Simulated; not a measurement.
# What HF and r²SCAN cost for CH5BN

CH5BN (SMILES N.[BH][CH]) has 8 atoms, and is taken here as neutral and with spin multiplicity 2. A run at the r²SCAN-D4/def2-SVP level (67 basis functions) finished in 2.3 s, on 1 thread of an Arm Neoverse V1.

Neighbour distances: B–C 1.35 Å, N–H 1.01 Å, C–H 1.06 Å, B–H 1.15 Å. No bond of normal length joins CH2B and NH3, which come within 2.27 Å. Single points, computed with an electronic-structure code. Settings: unrestricted. Each one ran with 1 thread of an Arm Neoverse V1.

| Method | Basis | Energy (hartree) | Wall time | Notes |
| --- | --- | --- | --- | --- |
| r²SCAN-D4 | def2-SVP (67 functions) | −120.40167 | 2.3 s | no search from other starts |
| HF | STO-3G (20 functions) | −118.21819 | 0.50 s |  |

No cost ratio is given, since the runs differ in settings.

The r²SCAN-D4/def2-SVP run was launched with `dft run input.yaml --threads 1 --pin off --max-ram 2610MiB --events-out events.jsonl --progress --plain --runs-dir runs`.

Times are wall-clock times, each measured once on a shared host, where other jobs can slow it. The times of the program are those of a development build of December 2026. Unless noted, its times include a search for a lower state from other starts. The results hold for the settings shown, and need not be converged.
